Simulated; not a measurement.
# What PBE and CCSD(T) cost for CH4NS

CH4NS has 7 atoms, and is taken here with a charge of +1 and with spin multiplicity 1. A run at the CCSD(T)/def2-TZVPP level (160 basis functions) took 24 s, on 2 threads of an Arm Neoverse V1. Every run below took under a minute.

Neighbour distances: N–S 1.55 Å, C–N 1.45 Å, N–H 1.03 Å, C–H 1.09 to 1.10 Å. Single points, run with an electronic-structure code. Settings: def2-TZVPP (160 functions). Each run used 2 threads of an Arm Neoverse V1.
- PBE-D4: 2.0 s; energy −492.88654 hartree
- r²SCAN-D4: 3.9 s; energy −493.08398 hartree
- B3LYP-D4: 2.1 s; energy −493.19628 hartree
- PBE0-D4: 2.2 s; energy −492.91851 hartree, HOMO–LUMO gap 3.40 eV
- ωB97M-V: 7.0 s; energy −493.10347 hartree
- CCSD(T) (7 frozen orbitals): 24 s; energy −492.50632 hartree, correlation energy −0.60110 hartree

With matching settings and hardware, r²SCAN-D4 took about 1.9 times as long as PBE-D4, ωB97M-V about 3.5 times and CCSD(T) about 12 times.

The CCSD(T) run was launched with `dft run in.yaml --threads 2 --pin off --events-out ev --progress --plain --max-ram 4352MiB`.

Each time is the wall time of a single run on a shared host, where other jobs can slow it. The times of the program are those of a development build of December 2026. Unless noted, its times include a search for a lower state from other starts. Results belong to these settings; their convergence is not shown here.
